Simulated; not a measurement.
# PoS2 at 3 levels of theory: results, times and hardware

The system is a crystal of composition PoS2. A run at the HSE06 level (3 atoms, 6×6×2 k mesh) finished in 86 s, on 2 threads of an Arm Neoverse V1. Every run below took under five minutes.

Cell: 3 atoms, space group P-3m1, edges of 3.952, 3.952 and 8.027 Å, angles of 90°, 90° and 120°, 36.19 Å³ per atom. Single points with forces, stress, populations and fields on a grid, run with an electronic-structure code. Settings: plane waves to 600 eV with PAW; no spin polarisation. Each run used 2 threads of an Arm Neoverse V1.

| Method | k mesh | Gap (eV) | Pressure (GPa) | Largest force (eV/Å) | Wall time | Notes |
| --- | --- | --- | --- | --- | --- | --- |
| PBE | 8×8×4 | 0.93 | 0.0 | 0.002 | 29 s | also bands on a path, DOS and Bader charges |
| r²SCAN | 8×8×4 | 1.15 | −0.9 | 0.146 | 10 s |  |
| HSE06 | 6×6×2 | 1.49 | −1.9 | 0.376 | 86 s |  |

No ratio to PBE is drawn for r²SCAN or HSE06, since the runs differ in settings. From PBE to r²SCAN the gap goes from 0.93 to 1.15 eV.

The HSE06 run was launched with `dft run input.yaml --threads 2 --pin off --max-ram 3072MiB --backend cpu --events-out ev --progress --plain --runs-dir out`.

Each time is the wall time of a single run on a host shared with other jobs, which makes it rough. The program was a development build of December 2026, and later builds may differ in speed. Gaps are read on the k mesh, which can miss the band edges. Results belong to these settings; their convergence is not shown here.
